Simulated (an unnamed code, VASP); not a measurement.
# Ge10Si8: results and run times by method

The system is an interface cell of composition Ge10Si8. A run at the HSE06 level (18 atoms, 4×4×1 k mesh) finished in 18 s in the unnamed code, on one NVIDIA H100 GPU and 4 threads of an AMD EPYC 7R13 (Zen 3).

Cell: 18 atoms, edges of 4.013, 4.013 and 28.629 Å, angles of 90°, 90° and 120°. Single points with forces, populations and analysis of states, computed with the unnamed code. Settings: a 4×4×1 k mesh; no spin polarisation. Each run used one NVIDIA H100 GPU and 4 threads of an AMD EPYC 7R13 (Zen 3).

| Method | Basis | Gap (eV) | Largest force (eV/Å) | Wall time | Notes |
| --- | --- | --- | --- | --- | --- |
| r²SCAN | PAW, 500 eV | 0.33 | 0.046 | 5.0 s |  |
| HSE06 | PAW, 420 eV | 0.67 | 0.032 | 18 s | also fields on a grid |

No ratio is drawn from the two times, since the runs differ in settings.

The cell is the same as above. Single points with forces and stress, computed with VASP 6.6.1. Settings: no spin polarisation. Hardware for each run: 1 MPI rank on an Intel Xeon (Emerald Rapids).

| Method | Basis | k mesh | Gap (eV) | Largest force (eV/Å) |
| --- | --- | --- | --- | --- |
| PBEsol | PAW (Ge_d, Si), 410 eV | 6×6×1 | 0.14 | 0.037 |
| r²SCAN | PAW (Ge_d, Si), 450 eV | 4×4×1 | 0.35 | 0.040 |

The HSE06 run was launched with `dft run in.yaml --threads 4 --pin off --max-ram 61750MiB --runs-dir r --events-out ev --progress --plain --backend cuda --devices 0, --max-vram 37GiB`.

Times are wall-clock times, each measured once on a shared host, where other jobs can slow it. Other jobs may have used the GPU too. The unnamed code was a development build of December 2026, and later builds may differ in speed. Gaps lie between the cell's highest filled and lowest empty level on the k mesh. The results hold for the settings shown, and need not be converged.
